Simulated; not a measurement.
# How long does CCSD(T) take for C4H6Cd?

C4H6Cd has 11 atoms, and is taken here as neutral and with spin multiplicity 1. A run at the CCSD(T)/def2-TZVP level (200 basis functions) needed 2.4 min, on 4 threads of an Arm Neoverse V1, building on an earlier run.

Neighbour distances: Cd–C 2.10 Å, C–C 1.34 Å, C–H 1.10 Å. Single points, run with an electronic-structure code. Settings: no search from other starts. Each one ran with 4 threads of an Arm Neoverse V1.

| Method | Basis | Energy (hartree) | Correlation energy (hartree) | HOMO–LUMO gap (eV) | Wall time | Notes |
| --- | --- | --- | --- | --- | --- | --- |
| LDA | def2-TZVP (200 functions) | −322.00548 | – | 4.33 | 1.0 s | core potential; started from an earlier run |
| PBE-D4 | def2-TZVP (200 functions) | −323.57007 | – | 4.44 | 1.6 s | core potential; started from an earlier run |
| r²SCAN-D4 | def2-TZVP (200 functions) | −323.73293 | – | 4.87 | 3.7 s | core potential; started from an earlier run |
| HF | STO-3G (53 functions) | −5564.62881 | – | 15.11 | 0.30 s |  |
| B3LYP-D4 | def2-TZVP (200 functions) | −323.85336 | – | 5.97 | 2.3 s | core potential; started from an earlier run |
| BHLYP-D4 | def2-TZVP (200 functions) | −323.58773 | – | 8.24 | 2.5 s | core potential; started from an earlier run |
| PBE0-D4 | def2-TZVP (200 functions) | −323.57455 | – | 6.41 | 2.2 s | core potential; started from an earlier run |
| PBE-QIDH | def2-TZVP (200 functions) | −323.41714 | – | – | 4.2 s | 4 frozen orbitals; core potential; started from an earlier run |
| RPA@PBE | def2-TZVP (200 functions) | −323.46649 | −1.72876 | – | 4.4 s | 4 frozen orbitals; core potential; started from an earlier run |
| CCSD(T) | def2-TZVP (200 functions) | −323.00525 | −1.20924 | – | 2.4 min | 4 frozen orbitals; core potential; started from an earlier run |

No ratio to PBE-D4/def2-TZVP is drawn for the higher levels, because of a start from an earlier run.

The CCSD(T)/def2-TZVP run was launched with `dft run in.yaml --threads 4 --pin off --events-out ev --progress --plain --max-ram 3916MiB`.

Times are wall-clock times, each measured once on a host shared with other jobs, which makes it rough. The program was a development build of December 2026, and later builds may differ in speed. Results belong to these settings; their convergence is not shown here.
